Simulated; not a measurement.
# What B3LYP and PBE0 cost for BH3OClF3

BH3OClF3 has 9 atoms, and is taken here as neutral and with spin multiplicity 1. A geometry optimisation at the PBE0-D4/def2-SVP level (103 basis functions) finished in 1.9 min, on 2 threads of an Arm Neoverse V1. Every run below took under five minutes.

Neighbour distances at the start: B–Cl 1.82 Å, B–F 1.30 Å, F–H 0.91 Å, O–H 0.97 Å. No bond of normal length joins BClF2, HF and H2O, which come within 2.25 Å. Geometry optimisation, computed with an electronic-structure code. Settings: def2-SVP (103 functions). PBE0-D4 took 1.9 min on 2 threads of an Arm Neoverse V1. Result: energy −860.80730 hartree, dipole 2.82 D.

Neighbour distances at the start: B–Cl 1.83 Å, B–F 1.31 Å, F–H 0.91 Å, O–H 0.97 Å. No bond of normal length joins BClF2, H2O and HF, which come within 2.17 Å. Geometry optimisation, computed with an electronic-structure code. Settings: def2-SVP (103 functions). B3LYP took 35 s on 2 threads of an Intel Xeon Platinum 8488C (Sapphire Rapids). Result: energy −861.36111 hartree, dipole 3.71 D.

The PBE0-D4 run was launched with `dft run input.yaml --threads 2 --pin off --max-ram 3072MiB --backend cpu --events-out ev --progress --plain --runs-dir out`.

Each time is the wall time of a single run on a shared host, where other jobs can slow it. The times of the program are those of a development build of December 2026. Unless noted, its times include a search for a lower state from other starts. Results belong to these settings; their convergence is not shown here.
